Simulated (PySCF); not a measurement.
# What BLYP and r²SCAN cost for CGdO

CGdO has 3 atoms, and is taken here with a charge of +2 and with spin multiplicity 1. A run at the r²SCAN level (59 basis functions) finished in 2.0 s in PySCF, on 2 threads of an Intel Xeon Platinum 8488C (Sapphire Rapids), building on an earlier run.

Neighbour distances: Gd–C 2.84 Å, C–O 1.12 Å. Single points with forces, computed with PySCF 2.14.0. Settings: Gd lcecp-0-SVP with ECP54, C def2-SVP, O def2-SVP (59 functions); density fitting; 8 f electrons in the core, outside the multiplicity; started from an earlier run. Hardware for each run: 2 threads of an Intel Xeon Platinum 8488C (Sapphire Rapids).

| Method | Energy (hartree) | HOMO–LUMO gap (eV) | Wall time |
| --- | --- | --- | --- |
| BLYP | −142.47466 | 6.80 | 1.7 s |
| r²SCAN | −142.46364 | 8.04 | 2.0 s |

No ratio is drawn from the two times, because of a start from an earlier run.

The r²SCAN run was launched with `OMP_NUM_THREADS=2 python run.py`.

Times are wall-clock times, each measured once on a shared host, where other jobs can slow it. Results belong to these settings; their convergence is not shown here.
